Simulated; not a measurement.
Timings for CH4NSi: PBE, CCSD(T) and more

CH4NSi has 7 atoms, and is taken here with a charge of −1 and with spin multiplicity 1. A run at the CCSD(T)/def2-TZVPPD level (190 basis functions) finished in 43 s, on 2 threads of an Arm Neoverse V2. Every run below took under a minute.

Neighbour distances include: Si–N 1.88 Å, C–N 1.30 Å, Si–H 1.53 to 1.54 Å, N–H 1.02 Å. Single points, computed with an electronic-structure code. Settings: def2-TZVPPD (190 functions). Each one ran with 2 threads of an Arm Neoverse V2.

Method     Energy (hartree)  Correlation energy (hartree)  HOMO–LUMO gap (eV)  Wall time  Notes
PBE-D4     −384.47849        –                             –                   1.9 s
r²SCAN-D4  −384.65636        –                             –                   3.7 s
B3LYP-D4   −384.78086        –                             –                   3.9 s
PBE0-D4    −384.50665        –                             4.53                4.1 s
ωB97M-V    −384.67978        –                             –                   11 s
CCSD(T)    −384.10221        −0.55924                      –                   43 s       7 frozen orbitals

On like hardware and at like settings, r²SCAN-D4 took about 1.9 times as long as PBE-D4, ωB97M-V about 5.4 times and CCSD(T) about 22 times.

The CCSD(T) run was launched with:
    dft run in.yaml --threads 2 --pin off --events-out ev --progress --plain --max-ram 4352MiB

Times are wall-clock times, each measured once on a host shared with other jobs, which makes it rough. The times of the program are those of a development build of December 2026. Unless noted, its times include a search for a lower state from other starts. Results belong to these settings; their convergence is not shown here.
